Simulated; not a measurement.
# Timings for C2H2F4: PBE, PBE0 and more

C2H2F4 has 8 atoms, and is taken here with a charge of +1 and with spin multiplicity 2. A run at the PBE0-D4/def2-SVP level (94 basis functions) needed 3.3 s, on 4 threads of an Intel Xeon at 2.5 GHz (Skylake/Cascade Lake).

Neighbour distances: C–F 1.27 to 1.28 Å, C–H 1.09 Å. No bond of normal length joins CH2F and CF3, which come within 2.00 Å. Single points, run with an electronic-structure code. Settings: unrestricted. Each one ran with 4 threads of an Intel Xeon at 2.5 GHz (Skylake/Cascade Lake).

| Method | Basis | Energy (hartree) | Wall time | Notes |
| --- | --- | --- | --- | --- |
| LDA | def2-TZVPP | −473.34107 | 3.0 s |  |
| PBE-D4 | def2-TZVPP | −476.11189 | 4.9 s |  |
| r²SCAN-D4 | def2-TZVPP | −476.37181 | 9.1 s |  |
| B3LYP-D4 | def2-TZVPP | −476.57143 | 7.8 s |  |
| PBE0-D4 | def2-SVP (94 functions) | −475.52684 | 3.3 s |  |
| ωB97M-V | def2-TZVPP | −476.44149 | 17 s |  |
| B2PLYP | def2-TZVPP | −476.28582 | 12 s | 6 frozen orbitals |

No ratio to PBE-D4/def2-TZVPP is drawn for the higher levels, because of different settings or searches for a lower state.

The PBE0-D4/def2-SVP run was launched with `dft run input.yaml --threads 4 --pin off --max-ram 10240MiB --backend cpu --events-out ev --progress --plain --runs-dir out`.

Times are wall-clock times, each measured once on a shared host, where other jobs can slow it. The times of the program are those of a development build of December 2026. Unless noted, its times include a search for a lower state from other starts. The results hold for the settings shown, and need not be converged.
